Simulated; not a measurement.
# MgF2: results and run times by method

The system is a crystal of composition MgF2. A run at the r²SCAN level (9 atoms, 6×6×6 k mesh) needed 32 s, on 4 threads of an Arm Neoverse V2. Every run below took under a minute.

Cell: 9 atoms, space group P-31m, edges of 5.108, 5.108 and 4.463 Å, angles of 90°, 90° and 120°, 11.20 Å³ per atom. Single points with forces and stress, run with an electronic-structure code. Settings: no spin polarisation. Each one ran with 4 threads of an Arm Neoverse V2.

| Method | Basis | k mesh | Gap (eV) | Pressure (GPa) | Largest force (eV/Å) | Wall time | Notes |
| --- | --- | --- | --- | --- | --- | --- | --- |
| PBE | PAW, 420 eV | 6×6×4 | 6.83 | 0.0 | 0.001 | 1.2 s |  |
| r²SCAN | PAW, 500 eV | 6×6×6 | 7.74 | −4.7 | 0.090 | 32 s | also bands on a path, DOS, Bader charges, populations and fields on a grid |

No cost ratio is given, since the runs differ in settings.

The r²SCAN run was launched with `dft run input.yaml --threads 4 --pin off --max-ram 8192MiB --backend cpu --events-out ev --progress --plain --runs-dir out`.

Times are wall-clock times, each measured once on a host shared with other jobs, which makes it rough. The program was a development build of December 2026, and later builds may differ in speed. Gaps are read on the k mesh, which can miss the band edges. The results hold for the settings shown, and need not be converged.
